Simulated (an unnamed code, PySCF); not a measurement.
# What PBE and CCSD(T) cost for SbH2Cl

SbH2Cl has 4 atoms, and is taken here with a charge of +1 and with spin multiplicity 2. A run at the CCSD(T)/def2-TZVPP level (120 basis functions) finished in the unnamed code, on 4 threads of an Arm Neoverse V1, building on an earlier run.

Neighbour distances: Sb–Cl 2.36 Å, Sb–H 1.71 Å. Single points, run with PySCF 2.14.0. Settings: STO-6G (38 functions); unrestricted. Each one ran with 1 thread of an Arm Neoverse V1.

| Method | Energy (hartree) | Correlation energy (hartree) | Wall time | Notes |
| --- | --- | --- | --- | --- |
| PBE | −6744.65387 | – | 17 s |  |
| SVWN5 | −6737.91238 | – | 8.1 s |  |
| r²SCAN | −6745.63163 | – | 20 s |  |
| B3LYP | −6745.44008 | – | 17 s |  |
| M06-2X | −6745.63569 | – | 17 s |  |
| PBE0 | −6745.01111 | – | 13 s |  |
| B2PLYP | −6744.74334 | – | 12 s | 23 frozen orbitals |
| MP2 | −6742.64232 | −0.04005 | 2.9 s | 23 frozen orbitals |
| CISD | −6742.66288 | −0.06061 | 2.8 s | 23 frozen orbitals |
| CCSD(T) | −6742.66633 | −0.06405 | 3.0 s | 23 frozen orbitals |
| CCSDT | −6742.66701 | −0.06474 | 6.0 s | 23 frozen orbitals |

On like hardware and at like settings, PBE0 took about 0.80 times as long as PBE, B2PLYP about 0.73 times and CCSDT about 0.36 times. A ratio under one can come from fewer iterations or a quieter host. No ratio to PBE is drawn for MP2, CISD or CCSD(T), because of a very short run. CCSDT lies 0.68 millihartree below CCSD(T).

Neighbour distances: Sb–Cl 2.36 Å, Sb–H 1.71 Å. Single points, run with the unnamed code. Settings: unrestricted. Each run used 4 threads of an Arm Neoverse V1.

| Method | Basis | Energy (hartree) | Correlation energy (hartree) | Notes |
| --- | --- | --- | --- | --- |
| PBE-D4 | def2-TZVP (99 functions) | −701.13867 | – | no search from other starts; core potential; started from an earlier run |
| r²SCAN-D4 | def2-TZVP (99 functions) | −701.38935 | – | no search from other starts; core potential; started from an earlier run |
| PBE0-D4 | def2-TZVP (99 functions) | −701.17913 | – | core potential |
| PBE0-DH | STO-3G (38 functions) | −6709.12224 | – | 23 frozen orbitals; no search from other starts |
| CCSD(T) | def2-TZVPP (120 functions) | −700.17174 | −0.55578 | 9 frozen orbitals; no search from other starts; core potential; started from an earlier run |

No ratio to PBE-D4/def2-TZVP is drawn for the higher levels, because of different settings or a start from an earlier run.

The CCSD(T)/def2-TZVPP run was launched with `dft run in.yaml --threads 4 --pin off --events-out ev --progress --plain --max-ram 3916MiB`.

Times are wall-clock times, each measured once on a shared host, where other jobs can slow it. The results hold for the settings shown, and need not be converged.
